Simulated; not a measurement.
# What PBE0 and CCSD(T) cost for CLi2Se

CLi2Se has 4 atoms, and is taken here as neutral and with spin multiplicity 3, which need not be its ground state. A run at the CCSD(T)/def2-TZVPP level (117 basis functions) needed 33 s, on 1 thread of an Arm Neoverse V2. Every run below took under a minute.

Neighbour distances: C–Se 1.93 Å, Li–Se 2.39 Å, Li–C 1.95 Å. Single points, computed with an electronic-structure code. Settings: unrestricted. Each one ran with 1 thread of an Arm Neoverse V2.
- PBE0 (def2-TZVPD, 128 functions; also forces): 7.8 s; energy −2454.28864 hartree, dipole 4.93 D
- CCSD(T) (def2-TZVPP, 117 functions; 10 frozen orbitals): 33 s; energy −2453.10198 hartree, correlation energy −0.51120 hartree

No cost ratio is given, since the runs differ in settings.

The CCSD(T)/def2-TZVPP run was launched with `dft run input.yaml --threads 1 --pin off --max-ram 2610MiB --events-out events.jsonl --progress --plain --runs-dir runs`.

Each time is the wall time of a single run on a host shared with other jobs, which makes it rough. The times of the program are those of a development build of December 2026. Unless noted, its times include a search for a lower state from other starts. The results hold for the settings shown, and need not be converged.
